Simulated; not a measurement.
# La2Co3: results and run times by method

The system is a crystal of composition La2Co3. A relaxation of cell and atoms at the r²SCAN level (10 atoms, 8×8×4 k mesh) needed 11 min, on 8 threads of an Intel Xeon Platinum 8259CL (Cascade Lake).

Starting cell: 10 atoms, space group Cmce, edges of 5.735, 5.735 and 7.827 Å, angles of 90°, 90° and 129.8°, 19.79 Å³ per atom. Relaxation of cell and atoms, run with an electronic-structure code. Further output: populations. Settings: plane waves to 500 eV with PAW; an 8×8×4 k mesh; spin-polarised. r²SCAN took 11 min on 8 threads of an Intel Xeon Platinum 8259CL (Cascade Lake). Result: relaxed volume 20.18 Å³/atom, no gap, net moment 6.70 μB.

Starting cell: 10 atoms, space group Cmce, edges of 5.716, 5.716 and 7.801 Å, angles of 90°, 90° and 129.8°, 19.59 Å³ per atom. Relaxation of cell and atoms, computed with an electronic-structure code. Further output: populations. Settings: plane waves to 420 eV with PAW; an 8×8×6 k mesh; spin-polarised. PBE took 11 min on 4 threads of an Intel Xeon at 2.7 GHz. Result: relaxed volume 19.27 Å³/atom, no gap, net moment 4.03 μB.

The r²SCAN run was launched with `dft run input.yaml --threads 8 --pin off --max-ram 14336MiB --backend cpu --events-out ev --progress --plain --runs-dir out`.

Each time is the wall time of a single run on a shared host, where other jobs can slow it. The times of the program are those of a development build of December 2026. With spin, its times can include a search for a lower state. Some runs may not have reached the lowest state. Results belong to these settings; their convergence is not shown here.
